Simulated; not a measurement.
# SnGeH3ClF at 2 levels of theory: results, times and hardware

SnGeH3ClF has 7 atoms, and is taken here as neutral and with spin multiplicity 2. A run at the r²SCAN-D4/def2-SVP level (105 basis functions) finished in 5.7 s, on 2 threads of an Arm Neoverse V2. Every run below took under ten seconds.

Neighbour distances include: Sn–Ge 2.67 Å, Sn–Cl 2.86 Å, Sn–F 2.12 Å, Ge–H 1.67 to 1.68 Å. Single points, computed with an electronic-structure code. Settings: unrestricted. Each run used 2 threads of an Arm Neoverse V2.

| Method | Basis | Energy (hartree) | Wall time | Notes |
| --- | --- | --- | --- | --- |
| r²SCAN-D4 | def2-SVP (105 functions) | −2852.66143 | 5.7 s | no search from other starts; core potential |
| HF | STO-3G (62 functions) | −8569.24616 | 3.9 s |  |

No cost ratio is given, since the runs differ in settings.

The r²SCAN-D4/def2-SVP run was launched with `dft run input.yaml --threads 2 --pin off --max-ram 4350MiB --events-out events.jsonl --progress --plain --runs-dir runs`.

Times are wall-clock times, each measured once on a shared host, where other jobs can slow it. The times of the program are those of a development build of December 2026. Unless noted, its times include a search for a lower state from other starts. The results hold for the settings shown, and need not be converged.
